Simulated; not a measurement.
# C4H7BrO2 at 3 levels of theory: results, times and hardware

C4H7BrO2 (SMILES O=COCCCBr) has 14 atoms, and is taken here as neutral and with spin multiplicity 1. A run at the CCSD(T)/def2-SVP level (151 basis functions) needed 59 s, on 4 threads of an Arm Neoverse V1.

Neighbour distances: C–Br 1.97 Å, C–O 1.20 to 1.44 Å, C–C 1.51 to 1.52 Å, C–H 1.10 to 1.11 Å. Single points, computed with an electronic-structure code. Each run used 4 threads of an Arm Neoverse V1.

| Method | Basis | Energy (hartree) | Correlation energy (hartree) | Wall time | Notes |
| --- | --- | --- | --- | --- | --- |
| MP2 | def2-TZVPP (332 functions) | −2879.23307 | −1.41317 | 12 s | 15 frozen orbitals |
| CCSD(T) | def2-SVP (151 functions) | −2878.37924 | −1.23035 | 59 s | 15 frozen orbitals |

No ratio is drawn from the two times, since the runs differ in settings.

Another geometry was used too. Neighbour distances: C–Br 1.95 Å, C–O 1.19 to 1.43 Å, C–C 1.52 to 1.53 Å, C–H 1.09 to 1.10 Å. Single point, run with an electronic-structure code. Settings: def2-SVP (151 functions); no search from other starts. r²SCAN-D4 took 2.4 s on 4 threads of an Arm Neoverse V1. Result: energy −2880.53405 hartree.

The CCSD(T)/def2-SVP run was launched with `dft run input.yaml --threads 4 --pin off --max-ram 7830MiB --events-out events.jsonl --progress --plain --runs-dir runs`.

Each time is the wall time of a single run on a host shared with other jobs, which makes it rough. The program was a development build of December 2026, and later builds may differ in speed. Unless noted, its times include a search for a lower state from other starts. Results belong to these settings; their convergence is not shown here.
